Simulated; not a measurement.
What HF and r²SCAN cost for CH3OSSi

CH3OSSi (SMILES O[SiH+]C=S) has 7 atoms, and is taken here with a charge of +1 and with spin multiplicity 1. A run at the r²SCAN-D4/def2-SVP level (79 basis functions) finished in 1.1 s, on 1 thread of an Intel Xeon Platinum 8488C (Sapphire Rapids). Every run below took under ten seconds.

Neighbour distances include: C–S 1.63 Å, Si–O 1.56 Å, Si–C 1.88 Å, Si–H 1.44 Å. Single points, computed with an electronic-structure code. Each one ran with 1 thread of an Intel Xeon Platinum 8488C (Sapphire Rapids).

Method     Basis                    Energy (hartree)  Wall time  Notes
r²SCAN-D4  def2-SVP (79 functions)  −802.09489        1.1 s      no search from other starts
HF         STO-3G (31 functions)    −791.52526        0.16 s

No cost ratio is given, since the runs differ in settings.

The r²SCAN-D4/def2-SVP run was launched with:
    dft run input.yaml --threads 1 --pin off --max-ram 2610MiB --events-out events.jsonl --progress --plain --runs-dir runs

Each time is the wall time of a single run on a shared host, where other jobs can slow it. The times of the program are those of a development build of December 2026. Unless noted, its times include a search for a lower state from other starts. Results belong to these settings; their convergence is not shown here.
